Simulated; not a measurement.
How long does CCSD(T) take for C3H7BZn?

C3H7BZn has 12 atoms, and is taken here as neutral and with spin multiplicity 1. A run at the CCSD(T)/def2-SVP level (122 basis functions) needed 25 s, on 2 threads of an Arm Neoverse V2. Every run below took under a minute.

Neighbour distances include: Zn–B 2.18 Å, C–C 1.35 to 1.51 Å, B–C 1.56 Å, C–H 1.09 to 1.10 Å. Single points, computed with an electronic-structure code. Each run used 2 threads of an Arm Neoverse V2.

Method   Basis                       Energy (hartree)  Correlation energy (hartree)  Wall time  Notes
MP2      def2-TZVPP (286 functions)  −1921.61685       −1.45649                      11 s       9 frozen orbitals
CCSD(T)  def2-SVP (122 functions)    −1920.70172       −0.94061                      25 s       9 frozen orbitals

No ratio is drawn from the two times, since the runs differ in settings.

Another geometry was used too. Neighbour distances include: Zn–B 2.09 Å, C–C 1.33 to 1.51 Å, B–C 1.58 Å, C–H 1.08 to 1.10 Å. Single point, run with an electronic-structure code. Settings: def2-SVP (122 functions); no search from other starts. r²SCAN-D4 took 2.7 s on 2 threads of an Arm Neoverse V2. Result: energy −1922.25260 hartree.

The CCSD(T)/def2-SVP run was launched with:
    dft run input.yaml --threads 2 --pin off --max-ram 4350MiB --events-out events.jsonl --progress --plain --runs-dir runs

Each time is the wall time of a single run on a shared host, where other jobs can slow it. The program was a development build of December 2026, and later builds may differ in speed. Unless noted, its times include a search for a lower state from other starts. The results hold for the settings shown, and need not be converged.
